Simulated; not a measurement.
Al2F6: results and run times by method

Al2F6 has 8 atoms, and is taken here as neutral and with spin multiplicity 3, which need not be its ground state. A run at the PBE0/def2-SVPD level (186 basis functions) finished in 77 s, on 2 threads of an Intel Xeon Platinum 8581C (Emerald Rapids). Every run below took under five minutes.

Neighbour distances: Al–Al 2.77 Å, Al–F 1.64 to 1.81 Å. Single point, computed with an electronic-structure code. Settings: def2-SVPD (186 functions); unrestricted. PBE0 took 77 s on 2 threads of an Intel Xeon Platinum 8581C (Emerald Rapids). Result: energy −1082.72763 hartree.

Another geometry was used too. Neighbour distances: Al–Al 2.71 Å, Al–F 1.62 to 1.79 Å. Single point, run with an electronic-structure code. Settings: def2-SVP (120 functions); unrestricted; no search from other starts. r²SCAN-D4 took 3.9 s on 2 threads of an Intel Xeon Platinum 8581C (Emerald Rapids). Result: energy −1083.19589 hartree.

The PBE0/def2-SVPD run was launched with:
    dft run input.yaml --threads 2 --pin off --max-ram 5220MiB --events-out events.jsonl --progress --plain --runs-dir runs

Times are wall-clock times, each measured once on a shared host, where other jobs can slow it. The times of the program are those of a development build of December 2026. Unless noted, its times include a search for a lower state from other starts. The results hold for the settings shown, and need not be converged.
